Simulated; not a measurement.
# The cost of calculations on Na4O2

Na4O2 has 6 atoms, and is taken here as neutral and with spin multiplicity 1. A run at the CCSD(T)/def2-SVP level (88 basis functions) finished in 15 s, on 2 threads of an Arm Neoverse V1, building on an earlier run.

Neighbour distances: Na–Na 2.62 to 3.92 Å, Na–O 2.00 to 2.14 Å. Single points, run with an electronic-structure code. Settings: no search from other starts; started from an earlier run. Hardware for each run: 2 threads of an Arm Neoverse V1.

| Method | Basis | Energy (hartree) | Correlation energy (hartree) | HOMO–LUMO gap (eV) | Wall time | Notes |
| --- | --- | --- | --- | --- | --- | --- |
| LDA | def2-TZVP (190 functions) | −795.31237 | – | 1.08 | 2.2 s |  |
| PBE-D4 | def2-TZVP (190 functions) | −799.13798 | – | 0.97 | 4.0 s |  |
| r²SCAN-D4 | def2-TZVP (190 functions) | −799.55177 | – | 1.33 | 8.5 s |  |
| HF | def2-TZVP (190 functions) | −797.19656 | – | 6.30 | 3.3 s |  |
| LC-ωPBE | def2-TZVP (190 functions) | −799.36915 | – | 6.03 | 5.5 s |  |
| r²SCANh-D4 | def2-TZVP (190 functions) | −799.52255 | – | 1.89 | 11 s |  |
| ωB97X-V | def2-TZVP (190 functions) | −799.53771 | – | 5.81 | 21 s |  |
| B2PLYP | def2-TZVP (190 functions) | −799.38668 | – | – | 11 s | 6 frozen orbitals |
| MP2 | def2-TZVP (190 functions) | −798.44761 | −1.25100 | – | 4.9 s | 6 frozen orbitals |
| RPA@PBE | def2-TZVP (190 functions) | −798.96889 | −1.83692 | – | 11 s | 6 frozen orbitals |
| CCSD(T) | def2-SVP (88 functions) | −797.26280 | −0.48405 | – | 15 s | 6 frozen orbitals |

No ratio to PBE-D4/def2-TZVP is drawn for the higher levels, because of different settings or a start from an earlier run.

The CCSD(T)/def2-SVP run was launched with `dft run in.yaml --threads 2 --pin off --events-out ev --progress --plain --max-ram 4352MiB`.

Each time is the wall time of a single run on a host shared with other jobs, which makes it rough. The program was a development build of December 2026, and later builds may differ in speed. Results belong to these settings; their convergence is not shown here.
